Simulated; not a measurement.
# How long does r²SCAN take for TiSnSb?

The system is a crystal of composition TiSnSb. A relaxation of cell and atoms at the r²SCAN level (6 atoms, 10×10×4 k mesh) took 3.7 min, on 1 thread of an Arm Neoverse V2. Every run below took under five minutes.

Starting cell: 6 atoms, space group P4/nmm, edges of 3.946, 3.946 and 8.433 Å, angles of 90°, 21.88 Å³ per atom. Relaxation of cell and atoms, run with an electronic-structure code. Further output: fields on a grid. Settings: plane waves to 500 eV with PAW; a 10×10×4 k mesh; no spin polarisation. r²SCAN took 3.7 min on 1 thread of an Arm Neoverse V2. Result: relaxed volume 21.89 Å³/atom, no gap.

Starting cell: 6 atoms, space group P4/nmm, edges of 3.915, 3.915 and 8.329 Å, angles of 90°, 21.27 Å³ per atom. Relaxation of cell and atoms, computed with an electronic-structure code. Settings: plane waves to 420 eV with PAW; a 10×10×4 k mesh; no spin polarisation. PBEsol took 2.9 min on 1 thread of an Arm Neoverse V1. Result: relaxed volume 21.27 Å³/atom, no gap.

The r²SCAN run was launched with `dft run input.yaml --threads 1 --pin off --max-ram 2560MiB --backend cpu --events-out ev --progress --plain --runs-dir out`.

Times are wall-clock times, each measured once on a shared host, where other jobs can slow it. The times of the program are those of a development build of December 2026. The results hold for the settings shown, and need not be converged.
